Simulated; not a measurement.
# C2H5F2GaO: results and run times by method

C2H5F2GaO has 11 atoms, and is taken here as neutral and with spin multiplicity 1. A run at the CCSD(T)/def2-SVP level (127 basis functions) finished in 12 s, on 2 threads of an Intel Xeon 6975P-C (Granite Rapids). Every run below took under a minute.

Neighbour distances include: Ga–F 1.75 to 1.76 Å, Ga–O 2.13 Å, Ga–C 1.98 Å, C–O 1.45 Å. Single points, run with an electronic-structure code. Each one ran with 2 threads of an Intel Xeon 6975P-C (Granite Rapids).

| Method | Basis | Energy (hartree) | Correlation energy (hartree) | Wall time | Notes |
| --- | --- | --- | --- | --- | --- |
| MP2 | def2-TZVPP (273 functions) | −2277.20402 | −1.31277 | 6.0 s | 14 frozen orbitals |
| CCSD(T) | def2-SVP (127 functions) | −2276.30942 | −1.09999 | 12 s | 14 frozen orbitals |

No cost ratio is given, since the runs differ in settings.

Another geometry was used too. Neighbour distances include: Ga–F 1.76 to 1.77 Å, Ga–O 2.35 Å, Ga–C 2.06 Å, C–O 1.43 Å. Single point, run with an electronic-structure code. Settings: def2-SVP (127 functions); no search from other starts. r²SCAN-D4 took 1.2 s on 2 threads of an Intel Xeon 6975P-C (Granite Rapids). Result: energy −2278.38176 hartree, HOMO–LUMO gap 6.67 eV.

The CCSD(T)/def2-SVP run was launched with `dft run input.yaml --threads 2 --pin off --max-ram 6090MiB --events-out events.jsonl --progress --plain --runs-dir runs`.

Each time is the wall time of a single run on a host shared with other jobs, which makes it rough. The program was a development build of December 2026, and later builds may differ in speed. Unless noted, its times include a search for a lower state from other starts. The results hold for the settings shown, and need not be converged.
